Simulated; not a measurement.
# How long does r²SCAN take for C5H4BF3S?

C5H4BF3S (SMILES FC(F)(F)C1=C(S)BC=C1) has 14 atoms, and is taken here as neutral and with spin multiplicity 1. A run at the r²SCAN-D4/def2-SVP level (164 basis functions) took 8.4 s, on 2 threads of an Arm Neoverse N1. Every run below took under ten seconds.

Neighbour distances include: C–S 1.73 Å, C–F 1.34 to 1.35 Å, C–C 1.35 to 1.49 Å, B–C 1.54 to 1.61 Å. Single points, run with an electronic-structure code. Each one ran with 2 threads of an Arm Neoverse N1.

| Method | Basis | Energy (hartree) | HOMO–LUMO gap (eV) | Wall time | Notes |
| --- | --- | --- | --- | --- | --- |
| r²SCAN-D4 | def2-SVP (164 functions) | −914.67093 | 1.34 | 8.4 s | no search from other starts |
| HF | STO-3G (58 functions) | −900.96076 | – | 0.86 s |  |

No cost ratio is given, since the runs differ in settings.

The r²SCAN-D4/def2-SVP run was launched with `dft run input.yaml --threads 2 --pin off --max-ram 5220MiB --events-out events.jsonl --progress --plain --runs-dir runs`.

Times are wall-clock times, each measured once on a host shared with other jobs, which makes it rough. The program was a development build of December 2026, and later builds may differ in speed. Unless noted, its times include a search for a lower state from other starts. Results belong to these settings; their convergence is not shown here.
